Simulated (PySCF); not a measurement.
Timings for C6H11NO: PBE and PBE0

C6H11NO (SMILES CNC(=O)C1CCC1) has 19 atoms, and is taken here as neutral and with spin multiplicity 1. An NMR calculation at the PBE0/pcSseg-1 level (191 basis functions) needed 36 s in PySCF, on 1 thread of an Arm Neoverse V1. Every run below took under a minute.

Neighbour distances include: C–O 1.21 Å, C–N 1.35 to 1.44 Å, C–C 1.52 to 1.55 Å, N–H 1.01 Å. NMR calculations with field gradients, run with PySCF 2.14.0 (with in-house routines). Settings: pcSseg-1 (191 functions); density fitting. Each one ran with 1 thread of an Arm Neoverse V1.

Method  Mean C shielding (ppm)  Mean H shielding (ppm)  HOMO–LUMO gap (eV)  Wall time  Notes
PBE     131.7                   28.96                   5.36                42 s
PBE0    136.3                   29.07                   7.97                36 s       also fields on a grid

No cost ratio is given, since the runs differ in settings.

Times are wall-clock times, each measured once on a shared host, where other jobs can slow it. Results belong to these settings; their convergence is not shown here.
